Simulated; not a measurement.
# The cost of calculations on C6H6S

C6H6S (SMILES C#CC=CC=CS) has 13 atoms, and is taken here as neutral and with spin multiplicity 1. A run at the CCSD(T)/def2-SVP level (132 basis functions) took 44 s, on 2 threads of an Arm Neoverse V1. Every run below took under a minute.

Neighbour distances: C–S 1.76 Å, C–C 1.22 to 1.44 Å, S–H 1.35 Å, C–H 1.07 to 1.10 Å. Single points, run with an electronic-structure code. Each run used 2 threads of an Arm Neoverse V1.
- MP2 (def2-TZVPP, 312 functions; 11 frozen orbitals): 20 s; energy −629.33634 hartree, correlation energy −1.11587 hartree
- CCSD(T) (def2-SVP, 132 functions; 11 frozen orbitals): 44 s; energy −628.83385 hartree, correlation energy −1.00763 hartree

No cost ratio is given, since the runs differ in settings.

Another geometry was used too. Neighbour distances: C–S 1.76 Å, C–C 1.20 to 1.43 Å, S–H 1.33 Å, C–H 1.05 to 1.08 Å. Single point, run with an electronic-structure code. Settings: def2-SVP (132 functions); no search from other starts. r²SCAN-D4 took 3.9 s on 2 threads of an Arm Neoverse V1. Result: energy −629.86889 hartree, HOMO–LUMO gap 3.07 eV.

The CCSD(T)/def2-SVP run was launched with `dft run input.yaml --threads 2 --pin off --max-ram 5220MiB --events-out events.jsonl --progress --plain --runs-dir runs`.

Times are wall-clock times, each measured once on a host shared with other jobs, which makes it rough. The times of the program are those of a development build of December 2026. Unless noted, its times include a search for a lower state from other starts. The results hold for the settings shown, and need not be converged.
